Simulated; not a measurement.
# How long does CCSD(T) take for C3H3FS?

C3H3FS (SMILES FC1C=C1S) has 8 atoms, and is taken here as neutral and with spin multiplicity 1. A run at the CCSD(T)/def2-TZVPP level (208 basis functions) took 1.9 min, on 2 threads of an Arm Neoverse V1.

Neighbour distances include: C–S 1.71 Å, C–F 1.39 Å, C–C 1.31 to 1.46 Å, S–H 1.34 Å. Single points, run with an electronic-structure code. Each one ran with 2 threads of an Arm Neoverse V1.

| Method | Basis | Energy (hartree) | Correlation energy (hartree) | HOMO–LUMO gap (eV) | Dipole (D) | Wall time | Notes |
| --- | --- | --- | --- | --- | --- | --- | --- |
| BLYP-D4 | def2-TZVPP (208 functions) | −614.12791 | – | 4.89 | – | 2.5 s |  |
| revPBE-D4 | def2-TZVPP (208 functions) | −614.05738 | – | 4.95 | – | 2.5 s |  |
| B97M-V | def2-TZVPP (208 functions) | −614.03808 | – | 5.49 | – | 11 s |  |
| r²SCAN-D4 | def2-TZVPP (208 functions) | −614.03471 | – | 5.35 | 1.69 | 6.5 s | also forces |
| HSE06-D4 | def2-TZVPP (208 functions) | −613.78439 | – | 6.23 | – | 3.7 s |  |
| PBE0-D4 | def2-TZVPP (208 functions) | −613.80264 | – | 7.00 | – | 3.5 s |  |
| ωB97X-V | def2-TZVPP (208 functions) | −614.04104 | – | 11.46 | – | 9.5 s |  |
| PBE-QIDH | def2-TZVPP (208 functions) | −613.67528 | – | – | – | 6.5 s | 9 frozen orbitals |
| MP2 | cc-pVTZ-DK (196 functions) | −614.42517 | −0.89726 | – | – | 2.9 s | 9 frozen orbitals |
| RPA@PBE | def2-TZVPP (208 functions) | −613.67987 | −1.41347 | – | – | 6.0 s | 9 frozen orbitals |
| CCSD(T) | def2-TZVPP (208 functions) | −613.28582 | −0.96296 | – | – | 1.9 min | 9 frozen orbitals |

At the same numerical settings on the same kind of machine, PBE-QIDH/def2-TZVPP took about 2.6 times as long as BLYP-D4/def2-TZVPP, RPA@PBE/def2-TZVPP about 2.4 times and CCSD(T)/def2-TZVPP about 46 times. No ratio to BLYP-D4/def2-TZVPP is drawn for r²SCAN-D4/def2-TZVPP or MP2/cc-pVTZ-DK, since the runs differ in settings.

The CCSD(T)/def2-TZVPP run was launched with `dft run in.yaml --threads 2 --pin off --events-out ev --progress --plain --max-ram 4352MiB`.

Each time is the wall time of a single run on a host shared with other jobs, which makes it rough. The times of the program are those of a development build of December 2026. Unless noted, its times include a search for a lower state from other starts. The results hold for the settings shown, and need not be converged.
